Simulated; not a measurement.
# Timings for AlBH2Se: PBE, CCSD(T) and more

AlBH2Se has 5 atoms, and is taken here as neutral and with spin multiplicity 1. A run at the CCSD(T)/def2-TZVPP level (149 basis functions) finished in 17 s, on 2 threads of an Intel Xeon Platinum 8259CL (Cascade Lake). Every run below took under a minute.

Neighbour distances: B–Se 1.90 Å, Al–B 2.22 Å, Se–H 1.48 Å, B–H 1.20 Å. Single points, computed with an electronic-structure code. Settings: def2-TZVPP (149 functions). Hardware for each run: 2 threads of an Intel Xeon Platinum 8259CL (Cascade Lake).
- PBE-D4: 1.9 s; energy −2669.46592 hartree
- r²SCAN-D4: 3.3 s; energy −2669.93876 hartree
- B3LYP-D4: 2.2 s; energy −2670.07457 hartree
- PBE0-D4: 2.0 s; energy −2669.56931 hartree, HOMO–LUMO gap 2.83 eV
- ωB97M-V: 6.0 s; energy −2669.83523 hartree
- CCSD(T) (15 frozen orbitals): 17 s; energy −2668.06130 hartree, correlation energy −0.47741 hartree

At the same numerical settings on the same kind of machine, r²SCAN-D4 took about 1.8 times as long as PBE-D4, ωB97M-V about 3.2 times and CCSD(T) about 8.9 times.

The CCSD(T) run was launched with `dft run in.yaml --threads 2 --pin off --events-out ev --progress --plain --max-ram 4352MiB`.

Each time is the wall time of a single run on a host shared with other jobs, which makes it rough. The program was a development build of December 2026, and later builds may differ in speed. Unless noted, its times include a search for a lower state from other starts. Results belong to these settings; their convergence is not shown here.
